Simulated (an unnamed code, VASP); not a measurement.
Re3NiN: PBEsol and r²SCAN

The system is a crystal of composition Re3NiN. A relaxation of cell and atoms at the r²SCAN level (5 atoms, 6×6×6 k mesh) finished in 48 s in the unnamed code, on 1 thread of an Arm Neoverse V1.

Starting cell: 5 atoms, space group Pm-3m, edges of 4.084 Å, angles of 90°, 13.62 Å³ per atom. Relaxation of cell and atoms, computed with the unnamed code. Settings: plane waves to 500 eV with PAW; a 6×6×6 k mesh; no spin polarisation. r²SCAN took 48 s on 1 thread of an Arm Neoverse V1. Result: relaxed volume 12.53 Å³/atom, no gap.

Starting cell: 5 atoms, space group Pm-3m, edges of 3.936 Å, angles of 90°, 12.20 Å³ per atom. Relaxation of cell and atoms, computed with VASP 6.6.1. Settings: plane waves to 600 eV with PAW (N, Ni, Re); a 10×10×10 k mesh; no spin polarisation; PBEsol. Result: relaxed volume 12.51 Å³/atom, no gap.

A busy host probably lengthened the run of PBEsol.

The r²SCAN run was launched with:
    dft run input.yaml --threads 1 --pin off --max-ram 2560MiB --backend cpu --events-out ev --progress --plain --runs-dir out

Times are wall-clock times, each measured once on a shared host, where other jobs can slow it. The unnamed code was a development build of December 2026, and later builds may differ in speed. Results belong to these settings; their convergence is not shown here.
